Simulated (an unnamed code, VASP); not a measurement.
# The cost of calculations on Mg7Cu

The system is a crystal of composition Mg7Cu. A relaxation of cell and atoms at the r²SCAN level (8 atoms, 5×5×5 k mesh) took 29 min in VASP, with 1 MPI rank on an AMD EPYC 9R14 (Zen 4).

Starting cell: 8 atoms, space group P-6m2, edges of 6.197, 6.197 and 5.011 Å, angles of 90°, 90° and 120°, 20.83 Å³ per atom. Relaxation of cell and atoms, computed with VASP 6.6.1. Settings: plane waves to 660 eV with PAW (Cu, Mg); a 5×5×5 k mesh; no spin polarisation. r²SCAN took 29 min with 1 MPI rank on an AMD EPYC 9R14 (Zen 4). Result: relaxed volume 20.38 Å³/atom, no gap.

The time of r²SCAN includes a first relaxation with PBE, which took 3.8 min.

Cell: 8 atoms, space group P-6m2, edges of 6.197, 6.197 and 5.011 Å, angles of 90°, 90° and 120°, 20.83 Å³ per atom. Single point with forces, stress, Bader charges and fields on a grid, computed with the unnamed code. Settings: plane waves to 420 eV with PAW; a 6×6×8 k mesh; no spin polarisation; PBE. Result: no gap, pressure 0.1 GPa, largest force 0.029 eV/Å.

Each step of the r²SCAN run was launched with `mpirun -np 1 vasp_std > vasp.out`.

Times are wall-clock times, each measured once on a shared host, where other jobs can slow it. The results hold for the settings shown, and need not be converged.
